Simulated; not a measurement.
# What HF and r²SCAN cost for C3H7Ge

C3H7Ge (SMILES [CH2]=[Ge][CH2]C) has 11 atoms, and is taken here as neutral and with spin multiplicity 2. A run at the r²SCAN-D4/def2-SVP level (109 basis functions) finished in 6.0 s, on 2 threads of an Arm Neoverse V1. Every run below took under ten seconds.

Neighbour distances: Ge–C 1.90 to 2.07 Å, C–C 1.52 Å, C–H 1.08 to 1.09 Å. Single points, computed with an electronic-structure code. Settings: unrestricted. Hardware for each run: 2 threads of an Arm Neoverse V1.

| Method | Basis | Energy (hartree) | Wall time | Notes |
| --- | --- | --- | --- | --- |
| r²SCAN-D4 | def2-SVP (109 functions) | −2195.01303 | 6.0 s | no search from other starts |
| HF | STO-3G (40 functions) | −2167.96292 | 0.50 s |  |

No ratio is drawn from the two times, since the runs differ in settings. ⟨S²⟩ of the unrestricted determinant reaches 1.04, against 0.75 for a pure spin state.

The r²SCAN-D4/def2-SVP run was launched with `dft run input.yaml --threads 2 --pin off --max-ram 4350MiB --events-out events.jsonl --progress --plain --runs-dir runs`.

Each time is the wall time of a single run on a host shared with other jobs, which makes it rough. The times of the program are those of a development build of December 2026. Unless noted, its times include a search for a lower state from other starts. The results hold for the settings shown, and need not be converged.
